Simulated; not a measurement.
The cost of calculations on ScSi4

ScSi4 has 5 atoms, and is taken here with a charge of −1 and with spin multiplicity 1. A run at the CCSD(T)/def2-TZVPPD level (259 basis functions) needed 7.2 min, on 4 threads of an Arm Neoverse V1, building on an earlier run.

Neighbour distances: Sc–Si 2.51 to 2.61 Å, Si–Si 2.26 to 2.34 Å. Single points, computed with an electronic-structure code. Settings: no search from other starts; started from an earlier run. Each one ran with 4 threads of an Arm Neoverse V1.

Method      Basis                        Energy (hartree)  Correlation energy (hartree)  HOMO–LUMO gap (eV)  Wall time  Notes
PBE-D4      def2-TZVPD (220 functions)   −1917.92970       –                             0.67                3.9 s      also forces
revPBE-D4   def2-TZVPD (220 functions)   −1918.40461       –                             0.71                3.1 s
r²SCAN-D4   def2-TZVPD (220 functions)   −1918.56716       –                             0.89                7.5 s
PBE0-D4     def2-TZVPD (220 functions)   −1918.03488       –                             1.90                7.0 s
r²SCANh-D4  def2-TZVPD (220 functions)   −1918.54699       –                             1.35                9.5 s
ωB97M-V     def2-TZVPD (220 functions)   −1918.55482       –                             4.69                18 s
MP2         def2-TZVPD (220 functions)   −1916.19486       −0.78074                      –                   7.0 s      25 frozen orbitals
CCSD(T)     def2-TZVPPD (259 functions)  −1916.28824       −0.87313                      –                   7.2 min    25 frozen orbitals

No ratio to PBE-D4/def2-TZVPD is drawn for the higher levels, since the runs differ in settings.

The CCSD(T)/def2-TZVPPD run was launched with:
    dft run in.yaml --threads 4 --pin off --events-out ev --progress --plain --max-ram 4787MiB

Times are wall-clock times, each measured once on a shared host, where other jobs can slow it. The times of the program are those of a development build of December 2026. The results hold for the settings shown, and need not be converged.
